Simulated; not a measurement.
# What HF and r²SCAN cost for Al2Sn2H6

Al2Sn2H6 has 10 atoms, and is taken here as neutral and with spin multiplicity 1. A run at the r²SCAN-D4/def2-SVP level (118 basis functions) finished in 3.6 s, on 2 threads of an Arm Neoverse V1. Every run below took under ten seconds.

Neighbour distances: Sn–Sn 2.71 Å, Al–Sn 2.65 to 2.86 Å, Al–Al 2.72 Å, Al–H 1.56 to 1.70 Å. No bond of normal length joins Al2Sn2H4, H and H, which come within 0.91 Å. Single points, computed with an electronic-structure code. Each one ran with 2 threads of an Arm Neoverse V1.

| Method | Basis | Energy (hartree) | Wall time | Notes |
| --- | --- | --- | --- | --- |
| r²SCAN-D4 | def2-SVP (118 functions) | −916.95875 | 3.6 s | no search from other starts; core potential |
| HF | STO-3G (78 functions) | −12407.89324 | 1.9 s |  |

No cost ratio is given, since the runs differ in settings.

The r²SCAN-D4/def2-SVP run was launched with `dft run input.yaml --threads 2 --pin off --max-ram 4350MiB --events-out events.jsonl --progress --plain --runs-dir runs`.

Times are wall-clock times, each measured once on a host shared with other jobs, which makes it rough. The program was a development build of December 2026, and later builds may differ in speed. Unless noted, its times include a search for a lower state from other starts. The results hold for the settings shown, and need not be converged.
